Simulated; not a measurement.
# WSnO4: results and run times by method

The system is a periodic cell of composition WSnO4. A run at the PBE0 level (24 atoms, 2×2×4 k mesh) needed 2.9 min, on 6 threads of an Intel Xeon Platinum 8488C (Sapphire Rapids). Every run below took under five minutes.

Starting cell: 24 atoms, space group Pnna, edges of 5.632, 12.076 and 5.051 Å, angles of 90°, 14.31 Å³ per atom. Relaxations of cell and atoms, computed with an electronic-structure code. Settings: a 4×2×4 k mesh; no spin polarisation.
- PBE (plane waves to 420 eV with PAW (an earlier set)): 90 s on 8 threads of an Intel Xeon Platinum 8375C (Ice Lake); relaxed volume 14.37 Å³/atom, gap 1.69 eV
- PBEsol (plane waves to 420 eV with PAW (an earlier set)): 81 s on 8 threads of an Intel Xeon Platinum 8375C (Ice Lake); relaxed volume 13.64 Å³/atom, gap 1.16 eV
- r²SCAN (plane waves to 500 eV with PAW (an earlier set)): 2.8 min on 8 threads of an Intel Xeon Platinum 8259CL (Cascade Lake); relaxed volume 13.78 Å³/atom, gap 1.55 eV

No ratio to PBE is drawn for r²SCAN, since the runs differ in hardware and settings.

Another cell: 24 atoms, space group Pnna, edges of 5.630, 11.714 and 5.018 Å, angles of 90°, 13.79 Å³ per atom. Single point with forces, stress, DOS, Bader charges, populations and fields on a grid, run with an electronic-structure code. Settings: plane waves to 420 eV with PAW (an earlier set); a 2×2×4 k mesh; no spin polarisation. PBE0 took 2.9 min on 6 threads of an Intel Xeon Platinum 8488C (Sapphire Rapids). Result: gap 2.86 eV, pressure −1.3 GPa, largest force 0.394 eV/Å.

The PBE0 run was launched with `dft run input.yaml --threads 6 --pin off --max-ram 14336MiB --backend cpu --events-out ev --progress --plain --runs-dir out`.

Each time is the wall time of a single run on a host shared with other jobs, which makes it rough. The program was a development build of December 2026, and later builds may differ in speed. Gaps are read on the k mesh, which can miss the band edges. The results hold for the settings shown, and need not be converged.
